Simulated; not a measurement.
# Mg4O4: results and run times by method

Mg4O4 has 8 atoms, and is taken here as neutral and with spin multiplicity 3, which need not be its ground state. A run at the CCSD(T)/def2-SVP level (128 basis functions) took 3.7 min, on 4 threads of an Arm Neoverse V2, building on an earlier run. Every run below took under five minutes.

Neighbour distances: Mg–Mg 3.11 Å, Mg–O 1.88 Å. Single points, computed with an electronic-structure code. Settings: unrestricted; no search from other starts; started from an earlier run. Each run used 4 threads of an Arm Neoverse V2.

| Method | Basis | Energy (hartree) | Correlation energy (hartree) | Wall time | Notes |
| --- | --- | --- | --- | --- | --- |
| PBE-D4 | def2-TZVP (252 functions) | −1100.74863 | – | 15 s |  |
| r²SCAN-D4 | def2-TZVP (252 functions) | −1101.29074 | – | 35 s |  |
| CAM-B3LYP-D4 | def2-TZVP (252 functions) | −1101.41753 | – | 53 s |  |
| PBE0-D4 | def2-TZVP (252 functions) | −1100.76111 | – | 32 s |  |
| PBE-QIDH | def2-TZVP (252 functions) | −1100.57048 | – | 24 s | 8 frozen orbitals |
| MP2 | def2-TZVP (252 functions) | −1099.89460 | −1.72530 | 14 s | 8 frozen orbitals |
| CCSD(T) | def2-SVP (128 functions) | −1098.42014 | −0.90732 | 3.7 min | 8 frozen orbitals |

No ratio to PBE-D4/def2-TZVP is drawn for the higher levels, because of different settings or a start from an earlier run.

The CCSD(T)/def2-SVP run was launched with `dft run in.yaml --threads 4 --pin off --events-out ev --progress --plain --max-ram 4787MiB`.

Each time is the wall time of a single run on a shared host, where other jobs can slow it. The times of the program are those of a development build of December 2026. Results belong to these settings; their convergence is not shown here.
